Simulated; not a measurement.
What HF and r²SCAN cost for CH2BClFNa

CH2BClFNa has 7 atoms, and is taken here as neutral and with spin multiplicity 1. A run at the r²SCAN-D4/def2-SVP level (85 basis functions) needed 6.0 s, on 1 thread of an AMD EPYC (Zen 3). Every run below took under ten seconds.

Neighbour distances include: B–Cl 1.76 Å, Na–F 2.00 Å, Na–C 2.29 Å, Na–B 2.53 Å. Single points, run with an electronic-structure code. Each run used 1 thread of an AMD EPYC (Zen 3).

Method     Basis                    Energy (hartree)  Wall time  Notes
r²SCAN-D4  def2-SVP (85 functions)  −786.05804        6.0 s      no search from other starts
HF         STO-3G (35 functions)    −775.47680        0.60 s

No cost ratio is given, since the runs differ in settings.

The r²SCAN-D4/def2-SVP run was launched with:
    dft run input.yaml --threads 1 --pin off --max-ram 2610MiB --events-out events.jsonl --progress --plain --runs-dir runs

Times are wall-clock times, each measured once on a host shared with other jobs, which makes it rough. The times of the program are those of a development build of December 2026. Unless noted, its times include a search for a lower state from other starts. Results belong to these settings; their convergence is not shown here.
